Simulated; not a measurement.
The cost of calculations on CAuSSe

CAuSSe (SMILES S=[C-][Se][Au]) has 4 atoms, and is taken here with a charge of −1 and with spin multiplicity 1. A run at the CCSD(T)/def2-SVPD level (123 basis functions) needed 99 s, on 2 threads of an AMD EPYC (Zen 3). Every run below took under five minutes.

Neighbour distances: Au–Se 2.70 Å, C–Se 1.71 Å, C–S 1.60 Å. Single points, run with an electronic-structure code. Settings: core potential. Hardware for each run: 2 threads of an AMD EPYC (Zen 3).

Method   Basis                        Energy (hartree)  Correlation energy (hartree)  Wall time  Notes
MP2      def2-TZVPPD (204 functions)  −2971.33612       −1.28623                      25 s       15 frozen orbitals
CCSD(T)  def2-SVPD (123 functions)    −2970.51537       −0.94526                      99 s       15 frozen orbitals

No ratio is drawn from the two times, since the runs differ in settings.

The CCSD(T)/def2-SVPD run was launched with:
    dft run input.yaml --threads 2 --pin off --max-ram 4350MiB --events-out events.jsonl --progress --plain --runs-dir runs

Times are wall-clock times, each measured once on a host shared with other jobs, which makes it rough. The program was a development build of December 2026, and later builds may differ in speed. Unless noted, its times include a search for a lower state from other starts. Results belong to these settings; their convergence is not shown here.
